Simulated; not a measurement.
# AlSiH3OF at 6 levels of theory: results, times and hardware

AlSiH3OF has 7 atoms, and is taken here with a charge of −1 and with spin multiplicity 1. A run at the CCSD(T)/def2-TZVPPD level (227 basis functions) took 1.8 min, on 2 threads of an Arm Neoverse V2. Every run below took under five minutes.

Neighbour distances include: Al–Si 2.35 Å, Si–F 1.65 Å, Si–O 1.66 Å, Al–O 1.80 Å. Single points, run with an electronic-structure code. Settings: def2-TZVPPD (227 functions). Each one ran with 2 threads of an Arm Neoverse V2.
- PBE-D4: 3.1 s; energy −708.60455 hartree
- r²SCAN-D4: 6.5 s; energy −708.93555 hartree
- B3LYP-D4: 4.3 s; energy −709.12103 hartree
- PBE0-D4: 4.2 s; energy −708.65101 hartree, HOMO–LUMO gap 4.67 eV
- ωB97M-V: 15 s; energy −708.97839 hartree
- CCSD(T) (12 frozen orbitals): 1.8 min; energy −707.90751 hartree, correlation energy −0.76248 hartree

At the same numerical settings on the same kind of machine, r²SCAN-D4 took about 2.1 times as long as PBE-D4, ωB97M-V about 4.7 times and CCSD(T) about 36 times.

The CCSD(T) run was launched with `dft run in.yaml --threads 2 --pin off --events-out ev --progress --plain --max-ram 4352MiB`.

Times are wall-clock times, each measured once on a shared host, where other jobs can slow it. The times of the program are those of a development build of December 2026. Unless noted, its times include a search for a lower state from other starts. Results belong to these settings; their convergence is not shown here.
